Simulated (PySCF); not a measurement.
What KT3 and PBE0 cost for C5H3ClOS

C5H3ClOS (SMILES S=c1ccc(Cl)co1) has 11 atoms, and is taken here as neutral and with spin multiplicity 1. An NMR calculation at the PBE0/pcSseg-1 level (165 basis functions) finished in 38 s in PySCF, on 1 thread of an AMD EPYC 7571. Every run below took under a minute.

Neighbour distances include: C–Cl 1.72 Å, C–S 1.64 Å, C–O 1.33 to 1.36 Å, C–C 1.35 to 1.43 Å. NMR calculation, run with PySCF 2.14.0 (with in-house routines). Settings: pcSseg-1 (165 functions); density fitting; continuum solvent, acetonitrile. PBE0 took 38 s on 1 thread of an AMD EPYC 7571. Result: mean C shielding 29.4 ppm, mean H shielding 23.88 ppm, HOMO–LUMO gap 4.22 eV.

Another geometry was used too. Neighbour distances include: C–Cl 1.72 Å, C–S 1.63 Å, C–O 1.34 to 1.38 Å, C–C 1.35 to 1.44 Å. NMR calculation, computed with PySCF 2.14.0 (with in-house routines). Settings: pcSseg-1 (165 functions); density fitting; continuum solvent, dichloromethane. KT3 took 29 s on 1 thread of an AMD EPYC 7571. Result: mean C shielding 40.2 ppm, mean H shielding 24.27 ppm, HOMO–LUMO gap 2.55 eV.

Each time is the wall time of a single run on a shared host, where other jobs can slow it. Results belong to these settings; their convergence is not shown here.
